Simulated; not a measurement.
# How long does B3LYP take for Si4H10O?

Si4H10O (SMILES [SiH3]O[SiH]([SiH3])[SiH3]) has 15 atoms, and is taken here as neutral and with spin multiplicity 1. A geometry optimisation at the B3LYP/def2-TZVP level (239 basis functions) needed 3.0 min, on 4 threads of an AMD EPYC 7R43 (Zen 3). Every run below took under five minutes.

Neighbour distances at the start: Si–Si 2.36 to 2.37 Å, Si–O 1.68 to 1.69 Å, Si–H 1.50 to 1.51 Å. Geometry optimisations, computed with an electronic-structure code. Each one ran with 4 threads of an AMD EPYC 7R43 (Zen 3).
- PBE (def2-TZVP, 239 functions): 49 s; energy −1238.63611 hartree, dipole 0.32 D
- HF (def2-SVP, 136 functions): 64 s; energy −1236.05826 hartree, dipole 0.39 D
- B3LYP (def2-TZVP, 239 functions): 3.0 min; energy −1239.43932 hartree, dipole 0.33 D

No ratio to PBE/def2-TZVP is drawn for B3LYP/def2-TZVP, because of possibly different numbers of steps.

Neighbour distances at the start: Si–Si 2.22 Å, Si–O 1.68 Å, Si–H 1.46 Å. Geometry optimisation, run with an electronic-structure code. Settings: STO-3G (51 functions). r²SCAN took 2.4 min on 1 thread of an Arm Neoverse V2. Result: energy −1224.67300 hartree, dipole 0.50 D.

The B3LYP/def2-TZVP run was launched with `dft run input.yaml --threads 4 --pin off --max-ram 10240MiB --backend cpu --events-out ev --progress --plain --runs-dir out`.

Each time is the wall time of a single run on a host shared with other jobs, which makes it rough. The times of the program are those of a development build of December 2026. Unless noted, its times include a search for a lower state from other starts. The results hold for the settings shown, and need not be converged.
